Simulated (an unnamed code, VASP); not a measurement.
LaTl at 4 levels of theory: results, times and hardware

The system is a crystal of composition LaTl.

Starting cell: 2 atoms, space group Pm-3m, edges of 3.936 Å, angles of 90°, 30.49 Å³ per atom. Relaxations of cell and atoms, run with the unnamed code. Settings: a 12×12×12 k mesh; no spin polarisation.

Method  Basis        Relaxed volume (Å³/atom)  Gap (eV)  Wall time  Hardware                         Notes
PBE     PAW, 420 eV  31.88                     none      25 s       1 thread, Intel Xeon at 2.7 GHz
PBEsol  PAW, 420 eV  30.12                     none      22 s       1 thread, Arm Neoverse V1        also fields on a grid
r²SCAN  PAW, 500 eV  31.47                     none      43 s       1 thread, Arm Neoverse V2

No ratio to PBE is drawn for r²SCAN, since the runs differ in hardware and settings.

Another cell: 2 atoms, space group Pm-3m, edges of 4.121 Å, angles of 90°, 34.98 Å³ per atom. Single points, run with VASP 6.6.1. Settings: no spin polarisation. Each run used 1 MPI rank on an Intel Xeon Platinum 8488C (Sapphire Rapids).

Method  Basis                   k mesh  Gap (eV)  Pressure (GPa)  Notes
PBE     PAW (La, Tl_d), 520 eV  8×8×8   none      −3.6
PBE0    PAW (La, Tl_d), 400 eV  3×3×3   none      −3.2            also fields on a grid

Each step of the PBE0 run was launched with:
    mpirun -np 1 vasp_std > vasp.out

Each time is the wall time of a single run on a host shared with other jobs, which makes it rough. The unnamed code was a development build of December 2026, and later builds may differ in speed. The 3×3×3 mesh is coarse, and a denser one would cost more. The results hold for the settings shown, and need not be converged.
